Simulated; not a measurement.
# Timings for BaPtIn2: PBE and r²SCAN

The system is a crystal of composition BaPtIn2. A relaxation of cell and atoms at the r²SCAN level (8 atoms, 10×10×6 k mesh) took 5.6 min, on 1 thread of an AMD EPYC 9R45 (Zen 5).

Starting cell: 8 atoms, space group Cmcm, edges of 6.415, 6.415 and 8.073 Å, angles of 90°, 90° and 138.7°, 27.43 Å³ per atom. Relaxations of cell and atoms, computed with an electronic-structure code. Settings: a 10×10×6 k mesh; no spin polarisation. Each run used 1 thread of an AMD EPYC 9R45 (Zen 5).
- PBE (plane waves to 420 eV with PAW): 3.6 min; relaxed volume 27.49 Å³/atom, no gap
- r²SCAN (plane waves to 500 eV with PAW): 5.6 min; relaxed volume 27.11 Å³/atom, no gap

No cost ratio is given, since the runs differ in settings.

The r²SCAN run was launched with `dft run input.yaml --threads 1 --pin off --max-ram 2560MiB --backend cpu --events-out ev --progress --plain --runs-dir out`.

Times are wall-clock times, each measured once on a host shared with other jobs, which makes it rough. The program was a development build of December 2026, and later builds may differ in speed. Results belong to these settings; their convergence is not shown here.
